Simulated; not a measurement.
# Timings for CH2SSn: r²SCAN, CCSD(T) and more

CH2SSn (SMILES [CH2]=[Sn][S-]) has 5 atoms, and is taken here with a charge of −1 and with spin multiplicity 2. A run at the CCSD(T)/def2-SVPD level (95 basis functions) finished in 82 s, on 2 threads of an AMD EPYC (Zen 3).

Neighbour distances: Sn–S 2.37 Å, Sn–C 2.20 Å, C–H 1.10 Å. Single points, run with an electronic-structure code. Settings: unrestricted; core potential. Hardware for each run: 2 threads of an AMD EPYC (Zen 3).

| Method | Basis | Energy (hartree) | Correlation energy (hartree) | Wall time | Notes |
| --- | --- | --- | --- | --- | --- |
| PBE0 | def2-TZVPD (157 functions) | −651.66852 | – | 33 s | also forces |
| MP2 | def2-TZVPPD (178 functions) | −650.59928 | −0.64199 | 66 s | 10 frozen orbitals |
| CCSD(T) | def2-SVPD (95 functions) | −650.20261 | −0.42641 | 82 s | 10 frozen orbitals |

No ratio to PBE0/def2-TZVPD is drawn for MP2/def2-TZVPPD or CCSD(T)/def2-SVPD, since the runs differ in settings.

Another geometry was used too. Neighbour distances: Sn–S 2.36 Å, Sn–C 2.15 Å, C–H 1.09 Å. Single point, computed with an electronic-structure code. Settings: def2-SVPD (95 functions); unrestricted; no search from other starts; core potential. r²SCAN-D4 took 9.1 s on 2 threads of an AMD EPYC (Zen 3). Result: energy −651.70249 hartree.

The CCSD(T)/def2-SVPD run was launched with `dft run input.yaml --threads 2 --pin off --max-ram 4350MiB --events-out events.jsonl --progress --plain --runs-dir runs`.

Each time is the wall time of a single run on a host shared with other jobs, which makes it rough. The times of the program are those of a development build of December 2026. Unless noted, its times include a search for a lower state from other starts. The results hold for the settings shown, and need not be converged.
